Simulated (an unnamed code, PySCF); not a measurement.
What r²SCAN and CCSD(T) cost for C4H3ClP2

C4H3ClP2 (SMILES Clc1cpccp1) has 10 atoms, and is taken here as neutral and with spin multiplicity 1. A run at the CCSD(T)/def2-SVP level (125 basis functions) took 20 s in the unnamed code, on 2 threads of an Intel Xeon at 2.7 GHz.

Neighbour distances: C–Cl 1.76 Å, C–P 1.74 to 1.76 Å, C–C 1.39 Å, C–H 1.10 Å. Single points, computed with the unnamed code. Each run used 2 threads of an Intel Xeon at 2.7 GHz.

Method   Basis                       Energy (hartree)  Correlation energy (hartree)  Wall time  Notes
MP2      def2-TZVPP (292 functions)  −1295.34667       −1.11128                      20 s       19 frozen orbitals
CCSD(T)  def2-SVP (125 functions)    −1294.64340       −0.97375                      20 s       19 frozen orbitals

No ratio is drawn from the two times, since the runs differ in settings.

Another geometry was used too. Neighbour distances: C–Cl 1.75 Å, C–P 1.74 to 1.75 Å, C–C 1.37 Å, C–H 1.09 Å. NMR calculation with field gradients, a triplet excitation and fields on a grid, run with PySCF 2.14.0 (with in-house routines). Settings: pcSseg-1 (155 functions); density fitting; PBE0 on 1 thread of an Arm Neoverse V1. Result: mean C shielding 15.8 ppm, mean H shielding 22.09 ppm, HOMO–LUMO gap 4.52 eV.

Another geometry was used too. Neighbour distances: C–Cl 1.75 Å, C–P 1.74 to 1.75 Å, C–C 1.37 Å, C–H 1.08 to 1.09 Å. Single point, computed with the unnamed code. Settings: def2-SVP (125 functions); no search from other starts. r²SCAN-D4 took 2.9 s on 2 threads of an Intel Xeon at 2.7 GHz. Result: energy −1296.47060 hartree.

The CCSD(T)/def2-SVP run was launched with:
    dft run input.yaml --threads 2 --pin off --max-ram 4350MiB --events-out events.jsonl --progress --plain --runs-dir runs

Each time is the wall time of a single run on a shared host, where other jobs can slow it. The times of the unnamed code are those of a development build of December 2026. Unless noted, its times include a search for a lower state from other starts. Results belong to these settings; their convergence is not shown here.
